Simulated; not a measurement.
# The cost of calculations on W23Se48

The system is a supercell of composition W23Se48 with a charge of −4 per cell. A run at the HSE06 level (71 atoms, 1×1×1 shifted k mesh) finished in 43 s, on one NVIDIA H100 GPU and 4 threads of an AMD EPYC 7R13 (Zen 3). Every run below took under a minute.

Cell: 71 atoms, edges of 11.258, 11.258 and 12.826 Å, angles of 90°, 90° and 120°, 19.83 Å³ per atom. Single points with forces, computed with an electronic-structure code. Settings: a 1×1×1 shifted k mesh; no spin polarisation. Hardware for each run: one NVIDIA H100 GPU and 4 threads of an AMD EPYC 7R13 (Zen 3).
- r²SCAN (plane waves to 500 eV with PAW (an earlier set)): 4.0 s; gap 0.25 eV, largest force 0.379 eV/Å
- HSE06 (plane waves to 420 eV with PAW (an earlier set)): 43 s; gap 0.52 eV, largest force 0.594 eV/Å

No cost ratio is given, since the runs differ in settings.

Times are wall-clock times, each measured once on a host shared with other jobs, which makes it rough. Other jobs may have used the GPU too. The program was a development build of December 2026, and later builds may differ in speed. Gaps lie between the cell's highest filled and lowest empty level on the k mesh. Results belong to these settings; their convergence is not shown here.
